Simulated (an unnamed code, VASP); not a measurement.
# How long does HSE06 take for BeHg3Se4?

The system is a crystal of composition BeHg3Se4. A run at the HSE06 level (8 atoms, 4×4×4 k mesh) took 2.4 min in the unnamed code, on one NVIDIA H100 GPU and 2 threads of an AMD EPYC 7R13 (Zen 3).

Cell: 8 atoms, space group P-43m, edges of 5.914 Å, angles of 90°, 25.86 Å³ per atom. Single points with forces, stress and bands on a path, run with the unnamed code. Settings: a 4×4×4 k mesh; no spin polarisation.
- PBE (plane waves to 420 eV with PAW): 9.6 s on 2 threads of an Arm Neoverse V2; no gap, pressure 1.7 GPa, largest force 0.133 eV/Å
- r²SCAN (plane waves to 500 eV with PAW): 12 s on 2 threads of an AMD EPYC 7R13 (Zen 3); gap 0.31 eV, pressure 0.0 GPa, largest force 0.000 eV/Å
- HSE06 (plane waves to 420 eV with PAW): 2.4 min on one NVIDIA H100 GPU and 2 threads of an AMD EPYC 7R13 (Zen 3); gap 0.80 eV, pressure −0.2 GPa, largest force 0.057 eV/Å

No ratio to PBE is drawn for r²SCAN or HSE06, since the runs differ in hardware or settings. HSE06 gives a gap of 0.80 eV where PBE gives none.

Starting cell: 8 atoms, space group P-43m, edges of 5.975 Å, angles of 90°, 26.67 Å³ per atom. Relaxation of cell and atoms, computed with VASP 6.6.1. Settings: plane waves to 660 eV with PAW (Be, Hg, Se); a 4×4×4 k mesh; no spin polarisation; r²SCAN with 1 MPI rank on an AMD EPYC (Zen 5). Result: relaxed volume 25.96 Å³/atom, gap 0.30 eV.

r²SCAN includes a first relaxation with PBE.

Each step of the r²SCAN (VASP) run was launched with `mpirun -np 1 vasp_std > vasp.out`.

Each time is the wall time of a single run on a host shared with other jobs, which makes it rough. Other jobs may have used the GPU too. The times of the unnamed code are those of a development build of December 2026. Gaps are read on the k mesh, which can miss the band edges. The results hold for the settings shown, and need not be converged.
